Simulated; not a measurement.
# How long does PBE0 take for MnF3?

MnF3 has 4 atoms, and is taken here with a charge of −1 and with spin multiplicity 6, which need not be its ground state. A run at the PBE0-D4/def2-TZVPD level (168 basis functions) finished in 3.3 s, on 2 threads of an Intel Xeon 6975P-C (Granite Rapids), building on an earlier run.

Neighbour distances: Mn–F 1.72 to 1.75 Å. Single points, run with an electronic-structure code. Settings: def2-TZVPD (168 functions); unrestricted; no search from other starts; started from an earlier run. Each run used 2 threads of an Intel Xeon 6975P-C (Granite Rapids).
- PBE-D4: 2.0 s; energy −1450.35663 hartree
- r²SCAN-D4: 3.9 s; energy −1450.73797 hartree
- PBE0-D4: 3.3 s; energy −1450.37045 hartree

No ratio to PBE-D4 is drawn for r²SCAN-D4 or PBE0-D4, because of a start from an earlier run. The highest filled level lies above zero in at least one run, where the extra charge is then held only by the finite basis.

The PBE0-D4 run was launched with `dft run in.yaml --threads 2 --pin off --events-out ev --progress --plain --max-ram 4352MiB`.

Times are wall-clock times, each measured once on a shared host, where other jobs can slow it. The times of the program are those of a development build of December 2026. Results belong to these settings; their convergence is not shown here.
